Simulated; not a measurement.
Timings for ReO3Br: PBE, CCSD(T) and more

ReO3Br has 5 atoms, and is taken here as neutral and with spin multiplicity 1. A run at the CCSD(T)/def2-TZVP level (181 basis functions) finished in 1.9 min, on 4 threads of an Arm Neoverse V2, building on an earlier run. Every run below took under five minutes.

Neighbour distances: Re–Br 2.39 Å, Re–O 1.69 Å. Single points, run with an electronic-structure code. Settings: def2-TZVP (181 functions); no search from other starts; core potential; started from an earlier run. Hardware for each run: 4 threads of an Arm Neoverse V2.

Method        Energy (hartree)  Correlation energy (hartree)  HOMO–LUMO gap (eV)  Dipole (D)  Wall time  Notes
PBE-D4        −2877.86205       –                             4.37                2.00        1.9 s      also forces
revPBE-D4     −2878.22173       –                             4.38                –           1.5 s
r²SCAN-D4     −2878.32978       –                             4.73                –           3.7 s
HF            −2874.66871       –                             12.81               –           2.0 s
BHLYP-D4      −2878.07315       –                             8.40                –           2.6 s
CAM-B3LYP-D4  −2878.37287       –                             8.74                –           2.8 s
PBE0-D4       −2877.83474       –                             6.40                –           2.5 s
PBE-QIDH      −2877.35944       –                             –                   –           4.9 s      12 frozen orbitals
RPA@PBE       −2876.66652       −2.09247                      –                   –           4.0 s      12 frozen orbitals
CCSD(T)       −2876.18832       −1.51956                      –                   –           1.9 min    12 frozen orbitals

No ratio to PBE-D4 is drawn for the higher levels, since the runs differ in settings.

The CCSD(T) run was launched with:
    dft run in.yaml --threads 4 --pin off --events-out ev --progress --plain --max-ram 3916MiB

Times are wall-clock times, each measured once on a host shared with other jobs, which makes it rough. The times of the program are those of a development build of December 2026. The results hold for the settings shown, and need not be converged.
